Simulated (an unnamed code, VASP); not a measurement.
# BaZrO3 at 3 levels of theory: results, times and hardware

The system is a periodic cell of composition BaZrO3. A run at the HSE06 level (40 atoms, 1×1×1 k mesh) finished in the unnamed code, on one NVIDIA GB300 GPU and 8 threads of an Arm Neoverse V2.

Cell: 40 atoms, space group Pm-3m, edges of 8.352 Å, angles of 90°, 14.56 Å³ per atom. Single points with forces, populations and analysis of states, run with the unnamed code. Settings: a 1×1×1 k mesh; no spin polarisation. Hardware for each run: one NVIDIA GB300 GPU and 8 threads of an Arm Neoverse V2.

| Method | Basis | Gap (eV) |
| --- | --- | --- |
| r²SCAN | PAW, 500 eV | 3.59 |
| HSE06 | PAW, 420 eV | 4.57 |

Another cell: 40 atoms, space group Pm-3m, edges of 8.362 Å, angles of 90°, 14.62 Å³ per atom. Single points, run with VASP 6.6.1. Settings: plane waves to 520 eV with PAW (Ba_sv, O, Zr_sv); no spin polarisation.

| Method | k mesh | Gap (eV) | Pressure (GPa) | Wall time | Hardware | Notes |
| --- | --- | --- | --- | --- | --- | --- |
| PBEsol | 1×1×1 shifted | 3.96 | 1.1 | 11 min | 1 MPI rank, Intel Xeon Platinum 8559C (Emerald Rapids) | symmetry off |
| r²SCAN | 1×1×1 shifted | 4.54 | 4.0 | 23 min | 1 MPI rank, Intel Xeon Platinum 8559C (Emerald Rapids) | symmetry off |
| HSE06 | 1×1×1 | 4.54 | 3.8 | 17 min | 1 MPI rank, Intel Xeon Platinum 8259CL (Cascade Lake) | PRECFOCK = Fast |

No ratio to PBEsol is drawn for r²SCAN or HSE06, because of different hardware or settings or possibly different loads on the hosts. From PBEsol to r²SCAN the gap goes from 3.96 to 4.54 eV. The times of r²SCAN and HSE06 include a first step with PBE, which took 7.2 min and 2.6 min. A busy host probably lengthened the run of PBEsol.

Each step of the HSE06 (VASP) run was launched with `mpirun -np 1 vasp_gam > vasp.out`.

Each time is the wall time of a single run on a host shared with other jobs, which makes it rough. The unnamed code was a development build of December 2026. Gaps are read on the k mesh, which can miss the band edges. The 1×1×1 mesh is coarse, and a denser one would cost more. The results hold for the settings shown, and need not be converged.
